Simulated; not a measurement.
# What PBE and CCSD(T) cost for C5H13In

C5H13In has 19 atoms, and is taken here with a charge of +1 and with spin multiplicity 2. A run at the CCSD(T)/def2-TZVPP level (387 basis functions) needed 3.5 min, on one NVIDIA H100 GPU and 2 threads of an AMD EPYC 7R13 (Zen 3). Every run below took under five minutes.

Neighbour distances: In–C 2.17 to 2.19 Å, C–C 1.52 Å, In–H 1.75 Å, C–H 1.09 to 1.10 Å. Single points, run with an electronic-structure code. Settings: unrestricted; core potential. Each run used one NVIDIA H100 GPU and 2 threads of an AMD EPYC 7R13 (Zen 3).

| Method | Basis | Energy (hartree) | Correlation energy (hartree) | Wall time | Notes |
| --- | --- | --- | --- | --- | --- |
| PBE-D4 | def2-TZVPP (387 functions) | −387.96344 | – | 5.5 s |  |
| r²SCAN-D4 | def2-TZVPP (387 functions) | −388.18581 | – | 6.5 s |  |
| B3LYP-D4 | def2-TZVPP (387 functions) | −388.33749 | – | 5.5 s |  |
| PBE0-D4 | def2-TZVPP (387 functions) | −387.99525 | – | 5.5 s |  |
| ωB97M-V | def2-TZVPP (387 functions) | −388.04445 | – | 16 s |  |
| B2PLYP | def2-TZVPP (387 functions) | −387.81757 | – | 24 s | 9 frozen orbitals |
| MP2 | def2-QZVPP (757 functions) | −387.27876 | −1.39026 | 15 s | 9 frozen orbitals |
| CCSD(T) | def2-TZVPP (387 functions) | −387.13772 | −1.26038 | 3.5 min | 9 frozen orbitals |

No ratio to PBE-D4/def2-TZVPP is drawn for the higher levels, because of different settings or searches for a lower state.

The CCSD(T)/def2-TZVPP run was launched with `dft run in.yaml --threads 2 --pin off --events-out ev --progress --plain --max-ram 22528MiB --backend cuda --devices 0, --max-vram 18GiB`.

Times are wall-clock times, each measured once on a host shared with other jobs, which makes it rough. Other jobs may have used the GPU too. The program was a development build of December 2026, and later builds may differ in speed. Unless noted, its times include a search for a lower state from other starts. The results hold for the settings shown, and need not be converged.
